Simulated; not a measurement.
# What MP2 and CCSD(T) cost for B2H4Br2

B2H4Br2 has 8 atoms, and is taken here as neutral and with spin multiplicity 3, which need not be its ground state. A run at the CCSD(T)/def2-SVP level (112 basis functions) finished in 90 s, on 2 threads of an Arm Neoverse V1. Every run below took under five minutes.

Neighbour distances: B–Br 1.94 to 2.08 Å, B–H 1.22 to 1.23 Å. Single points, run with an electronic-structure code. Settings: unrestricted. Each run used 2 threads of an Arm Neoverse V1.

| Method | Basis | Energy (hartree) | Correlation energy (hartree) | Wall time | Notes |
| --- | --- | --- | --- | --- | --- |
| MP2 | def2-TZVPP (214 functions) | −5197.16709 | −0.77307 | 58 s | 20 frozen orbitals |
| CCSD(T) | def2-SVP (112 functions) | −5196.41536 | −0.70878 | 90 s | 20 frozen orbitals |

No cost ratio is given, since the runs differ in settings. The T1 diagnostic reaches 0.055, so coupled cluster is less dependable here than usual.

The CCSD(T)/def2-SVP run was launched with `dft run input.yaml --threads 2 --pin off --max-ram 4350MiB --events-out events.jsonl --progress --plain --runs-dir runs`.

Each time is the wall time of a single run on a host shared with other jobs, which makes it rough. The times of the program are those of a development build of December 2026. Unless noted, its times include a search for a lower state from other starts. The results hold for the settings shown, and need not be converged.
